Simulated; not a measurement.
What PBE and CCSD(T) cost for CH5AlBN

CH5AlBN has 9 atoms, and is taken here as neutral and with spin multiplicity 1. A run at the CCSD(T)/def2-TZVPP level (205 basis functions) finished in 67 s, on 2 threads of an Intel Xeon Platinum 8259CL (Cascade Lake).

Neighbour distances include: Al–B 2.07 Å, C–N 1.48 Å, B–N 1.64 Å, B–C 1.38 Å. Single points, computed with an electronic-structure code. Settings: def2-TZVPP (205 functions). Hardware for each run: 2 threads of an Intel Xeon Platinum 8259CL (Cascade Lake).

Method     Energy (hartree)  Correlation energy (hartree)  HOMO–LUMO gap (eV)  Wall time  Notes
PBE-D4     −362.81076        –                             –                   4.1 s
r²SCAN-D4  −363.00396        –                             –                   6.5 s
B3LYP-D4   −363.14784        –                             –                   4.8 s
PBE0-D4    −362.84561        –                             4.58                5.5 s
ωB97M-V    −363.03108        –                             –                   14 s
CCSD(T)    −362.40196        −0.61675                      –                   67 s       8 frozen orbitals

At the same numerical settings on the same kind of machine, r²SCAN-D4 took about 1.6 times as long as PBE-D4, ωB97M-V about 3.3 times and CCSD(T) about 16 times.

The CCSD(T) run was launched with:
    dft run in.yaml --threads 2 --pin off --events-out ev --progress --plain --max-ram 4352MiB

Times are wall-clock times, each measured once on a shared host, where other jobs can slow it. The times of the program are those of a development build of December 2026. Unless noted, its times include a search for a lower state from other starts. Results belong to these settings; their convergence is not shown here.
